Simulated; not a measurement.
# What HF and r²SCAN cost for CH6Si2Te

CH6Si2Te (SMILES C[SiH2][SiH]=[Te]) has 10 atoms, and is taken here as neutral and with spin multiplicity 1. A run at the r²SCAN-D4/def2-SVP level (106 basis functions) finished in 2.3 s, on 2 threads of an Intel Xeon at 2.7 GHz. Every run below took under ten seconds.

Neighbour distances include: Si–Te 2.34 Å, Si–Si 2.29 Å, Si–C 1.90 Å, Si–H 1.47 to 1.48 Å. Single points, run with an electronic-structure code. Each run used 2 threads of an Intel Xeon at 2.7 GHz.

| Method | Basis | Energy (hartree) | Wall time | Notes |
| --- | --- | --- | --- | --- |
| r²SCAN-D4 | def2-SVP (106 functions) | −888.54122 | 2.3 s | no search from other starts; core potential |
| HF | STO-3G (56 functions) | −7159.25655 | 0.88 s |  |

No cost ratio is given, since the runs differ in settings.

The r²SCAN-D4/def2-SVP run was launched with `dft run input.yaml --threads 2 --pin off --max-ram 4350MiB --events-out events.jsonl --progress --plain --runs-dir runs`.

Each time is the wall time of a single run on a shared host, where other jobs can slow it. The program was a development build of December 2026, and later builds may differ in speed. Unless noted, its times include a search for a lower state from other starts. The results hold for the settings shown, and need not be converged.
